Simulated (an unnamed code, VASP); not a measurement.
# How long does B3LYP take for CrB?

The system is a crystal of composition CrB. A relaxation of cell and atoms at the B3LYP level (2 atoms, 6×6×6 k mesh) took 89 s in the unnamed code, on one NVIDIA H100 GPU and 2 threads of an AMD EPYC 7R13 (Zen 3).

Starting cell: 2 atoms, space group Fm-3m, edges of 2.941 Å, angles of 60°, 8.99 Å³ per atom. Relaxations of cell and atoms, run with the unnamed code. Settings: spin-polarised.

| Method | Basis | k mesh | Relaxed volume (Å³/atom) | Gap (eV) | Net moment (μB) | Wall time | Hardware |
| --- | --- | --- | --- | --- | --- | --- | --- |
| r²SCAN | PAW, 500 eV | 11×11×11 | 8.92 | none | 0.49 | 23 s | 2 threads, Arm Neoverse V1 |
| B3LYP | PAW, 420 eV | 6×6×6 | 8.95 | none | 0.36 | 89 s | 1 × NVIDIA H100 + 2 threads, AMD EPYC 7R13 (Zen 3) |
| HSE06 | PAW, 420 eV | 6×6×6 | 9.00 | none | 1.17 | 80 s | 1 × NVIDIA H100 + 2 threads, AMD EPYC 7R13 (Zen 3) |
| PBEsol0 | PAW, 420 eV | 6×6×6 | 8.60 | none | 0.69 | 3.7 min | 1 × NVIDIA H100 + 2 threads, AMD EPYC 7R13 (Zen 3) |

No ratio to r²SCAN is drawn for B3LYP, HSE06 or PBEsol0, since the runs differ in hardware and settings.

The cell is the same as at the start above. Single points with populations, run with VASP 6.6.1. Settings: spin-polarised.

| Method | Basis | k mesh | Gap (eV) | Pressure (GPa) | Net moment (μB) | Hardware | Notes |
| --- | --- | --- | --- | --- | --- | --- | --- |
| PBE | PAW (B, Cr_pv), 500 eV | 9×9×9 | – | 3.3 | 0.80 | 1 MPI rank, Intel Xeon (Emerald Rapids) | total moment held |
| r²SCAN+U | PAW (B, Cr_pv), 550 eV | 11×11×11 | none | 9.5 | 1.13 | 1 MPI rank, AMD EPYC (Zen 5) | U = 3 eV on Cr |
| B3LYP | PAW (B, Cr_pv), 420 eV | 6×6×6 | none | −1.7 | 0.37 | 1 MPI rank, AMD EPYC (Zen 5) |  |

Each step of the B3LYP (VASP) run was launched with `mpirun -np 1 vasp_std > vasp.out`.

Times are wall-clock times, each measured once on a shared host, where other jobs can slow it. Other jobs may have used the GPU too. The times of the unnamed code are those of a development build of December 2026. With spin, its times can include a search for a lower state. Some runs may not have reached the lowest state. Results belong to these settings; their convergence is not shown here.
